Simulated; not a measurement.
# Timings for Na6Br6: PBE and r²SCAN

The system is a slab of composition Na6Br6. A run at the r²SCAN level (12 atoms, 6×5×1 k mesh) finished in 1.9 min, on 1 thread of an Arm Neoverse V2. Every run below took under five minutes.

Cell: 12 atoms, edges of 4.267, 6.035 and 25.668 Å, angles of 90°. Single points with forces, stress and fields on a grid, computed with an electronic-structure code. Settings: a 6×5×1 k mesh; no spin polarisation. Hardware for each run: 1 thread of an Arm Neoverse V2.

| Method | Basis | Gap (eV) | Largest force (eV/Å) | Wall time |
| --- | --- | --- | --- | --- |
| PBE | PAW, 420 eV | 3.42 | 0.338 | 60 s |
| r²SCAN | PAW, 500 eV | 4.19 | 0.381 | 1.9 min |

No ratio is drawn from the two times, since the runs differ in settings.

The r²SCAN run was launched with `dft run input.yaml --threads 1 --pin off --max-ram 3072MiB --backend cpu --events-out ev --progress --plain --runs-dir out`.

Times are wall-clock times, each measured once on a host shared with other jobs, which makes it rough. The program was a development build of December 2026, and later builds may differ in speed. Gaps lie between the cell's highest filled and lowest empty level on the k mesh. The results hold for the settings shown, and need not be converged.
